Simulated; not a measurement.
# Timings for Si62O: PBEsol and HSE06

The system is a supercell of composition Si62O with a charge of +1 per cell. A run at the HSE06 level (63 atoms, 1×1×1 shifted k mesh) took 48 s, on one NVIDIA H100 GPU and 4 threads of an AMD EPYC 7R13 (Zen 3). Every run below took under a minute.

Cell: 63 atoms, edges of 10.866 Å, angles of 90°, 20.36 Å³ per atom. Single point with forces, populations and analysis of states, computed with an electronic-structure code. Settings: plane waves to 420 eV with PAW; a 1×1×1 shifted k mesh; spin-polarised; symmetry off. HSE06 took 48 s on one NVIDIA H100 GPU and 4 threads of an AMD EPYC 7R13 (Zen 3). Result: gap 0.49 eV, largest force 0.103 eV/Å, net moment 1.00 μB.

At one k point in this cell, the results of HSE06 may be off.

Starting cell: 63 atoms, edges of 10.866 Å, angles of 90°, 20.36 Å³ per atom. Its atoms' positions may differ from those above. Relaxation of the atoms, computed with an electronic-structure code. Further output: populations and fields on a grid. Settings: plane waves to 420 eV with PAW; a 1×1×1 shifted k mesh; spin-polarised; symmetry off. PBEsol took 19 s on one NVIDIA H100 GPU and 4 threads of an AMD EPYC 7R13 (Zen 3). Result: gap 0.17 eV, net moment 1.00 μB.

The HSE06 run was launched with `dft run in.yaml --threads 4 --pin off --max-ram 61750MiB --runs-dir r --events-out ev --progress --plain --backend cuda --devices 0, --max-vram 37GiB`.

Each time is the wall time of a single run on a host shared with other jobs, which makes it rough. Other jobs may have used the GPU too. The times of the program are those of a development build of December 2026. With spin, its times can include a search for a lower state. Gaps lie between the cell's highest filled and lowest empty level on the k mesh. The results hold for the settings shown, and need not be converged.
